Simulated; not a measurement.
GeBr2: results and run times by method

GeBr2 has 3 atoms, and is taken here with a charge of +1 and with spin multiplicity 4, which need not be its ground state. A run at the CCSD(T)/def2-SVP level (96 basis functions) took 9.0 s, on 4 threads of an Intel Xeon at 2.7 GHz, building on an earlier run. Every run below took under ten seconds.

Neighbour distances: Ge–Br 2.35 Å. Single points, computed with an electronic-structure code. Settings: unrestricted; no search from other starts; started from an earlier run. Hardware for each run: 4 threads of an Intel Xeon at 2.7 GHz.

Method        Basis                      Energy (hartree)  Correlation energy (hartree)  Wall time  Notes
LDA           def2-TZVP (144 functions)  −7214.66082       –                             1.3 s
PBE-D4        def2-TZVP (144 functions)  −7223.86221       –                             2.0 s
r²SCAN-D4     def2-TZVP (144 functions)  −7224.89795       –                             4.4 s
BHLYP-D4      def2-TZVP (144 functions)  −7224.89721       –                             6.0 s
CAM-B3LYP-D4  def2-TZVP (144 functions)  −7225.29437       –                             5.5 s
PBE0-D4       def2-TZVP (144 functions)  −7224.07998       –                             4.2 s
PBE-QIDH      def2-TZVP (144 functions)  −7223.11467       –                             7.0 s      27 frozen orbitals
MP2           def2-TZVP (144 functions)  −7220.57133       −0.71567                      7.0 s      27 frozen orbitals
RPA@PBE       def2-TZVP (144 functions)  −7220.90387       −1.11773                      3.2 s      27 frozen orbitals
CCSD(T)       def2-SVP (96 functions)    −7219.60811       −0.65416                      9.0 s      27 frozen orbitals

No ratio to PBE-D4/def2-TZVP is drawn for the higher levels, because of different settings or a start from an earlier run.

The CCSD(T)/def2-SVP run was launched with:
    dft run in.yaml --threads 4 --pin off --events-out ev --progress --plain --max-ram 3916MiB

Times are wall-clock times, each measured once on a host shared with other jobs, which makes it rough. The program was a development build of December 2026, and later builds may differ in speed. Results belong to these settings; their convergence is not shown here.
